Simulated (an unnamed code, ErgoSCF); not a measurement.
# Timings for CHFI: B3LYP5 and B2PLYP

CHFI has 4 atoms, and is taken here with a charge of +1 and with spin multiplicity 1. A run at the B2PLYP/x2c-TZVPPall level (136 basis functions) needed 23 s in the unnamed code, on 2 threads of an AMD EPYC 7R13 (Zen 3). Every run below took under a minute.

Neighbour distances: C–I 2.05 Å, C–F 1.33 Å, C–H 1.07 Å. Single point, run with ErgoSCF 3.8. Settings: 3-21G (51 functions); unrestricted. B3LYP5 took 19 s on 1 thread of an Arm Neoverse V1. Result: energy −7027.15758 hartree.

Another geometry was used too. Neighbour distances: C–I 2.11 Å, C–F 1.35 Å, C–H 1.06 Å. The geometry need not be a minimum. Single point with forces, run with the unnamed code. Settings: x2c-TZVPPall (136 functions). B2PLYP (20 frozen orbitals) took 23 s on 2 threads of an AMD EPYC 7R13 (Zen 3). Result: energy −7253.43748 hartree.

The B2PLYP/x2c-TZVPPall run was launched with `dft run in.yaml --threads 2 --pin off --events-out ev --progress --plain --max-ram 22528MiB --backend cpu`.

Each time is the wall time of a single run on a host shared with other jobs, which makes it rough. The times of the unnamed code are those of a development build of December 2026. Unless noted, its times include a search for a lower state from other starts. Results belong to these settings; their convergence is not shown here.
